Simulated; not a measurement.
C2HCa: results and run times by method

C2HCa (SMILES C#[C][Ca]) has 4 atoms, and is taken here as neutral and with spin multiplicity 2. A geometry optimisation at the B2PLYP/def2-TZVPP level (112 basis functions) finished in 2.0 min, on 2 threads of an Intel Xeon at 2.5 GHz (Skylake/Cascade Lake). Every run below took under five minutes.

Neighbour distances at the start: Ca–C 2.30 Å, C–C 1.22 Å, C–H 1.07 Å. Geometry optimisations, computed with an electronic-structure code. Settings: def2-TZVPP (112 functions); unrestricted. Each run used 2 threads of an Intel Xeon at 2.5 GHz (Skylake/Cascade Lake).

Method     Energy (hartree)  Dipole (D)  Wall time  Notes
PBE-D4     −754.01720        2.30        41 s
r²SCAN-D4  −754.25301        2.40        59 s
B3LYP-D4   −754.36828        2.74        55 s
B2PLYP     −754.12675        –           2.0 min    7 frozen orbitals

No ratio to PBE-D4 is drawn for r²SCAN-D4, B3LYP-D4 or B2PLYP, because of possibly different numbers of steps.

The B2PLYP run was launched with:
    dft run input.yaml --threads 2 --pin off --max-ram 5120MiB --backend cpu --events-out ev --progress --plain --runs-dir out

Each time is the wall time of a single run on a shared host, where other jobs can slow it. The program was a development build of December 2026, and later builds may differ in speed. Unless noted, its times include a search for a lower state from other starts. Results belong to these settings; their convergence is not shown here.
